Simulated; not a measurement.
# How long does PBE0 take for ZnNH3Cl2?

ZnNH3Cl2 has 7 atoms, and is taken here as neutral and with spin multiplicity 1. A geometry optimisation at the PBE0/def2-SVP level (96 basis functions) needed 35 s, on 2 threads of an Arm Neoverse V2. Every run below took under a minute.

Neighbour distances at the start: Zn–Cl 2.10 Å, Zn–N 1.90 Å, Cl–H 1.34 Å, N–H 1.02 Å. No bond of normal length joins ZnNH2Cl and HCl, which come within 2.25 Å. Geometry optimisation, computed with an electronic-structure code. Settings: def2-SVP (96 functions). PBE0 took 35 s on 2 threads of an Arm Neoverse V2. Result: energy −2755.29151 hartree, dipole 6.42 D.

Neighbour distances at the start: Zn–Cl 2.11 Å, Zn–N 1.90 Å, Cl–H 1.35 Å, N–H 1.03 Å. No bond of normal length joins ZnNH2Cl and HCl, which come within 2.25 Å. Geometry optimisation, run with an electronic-structure code. Settings: def2-SVP (96 functions). PBE-D4 took 34 s on 2 threads of an AMD EPYC 7R43 (Zen 3). Result: energy −2755.17905 hartree, dipole 6.18 D.

The PBE0 run was launched with `dft run input.yaml --threads 2 --pin off --max-ram 3072MiB --backend cpu --events-out ev --progress --plain --runs-dir out`.

Times are wall-clock times, each measured once on a host shared with other jobs, which makes it rough. The program was a development build of December 2026, and later builds may differ in speed. Unless noted, its times include a search for a lower state from other starts. The results hold for the settings shown, and need not be converged.
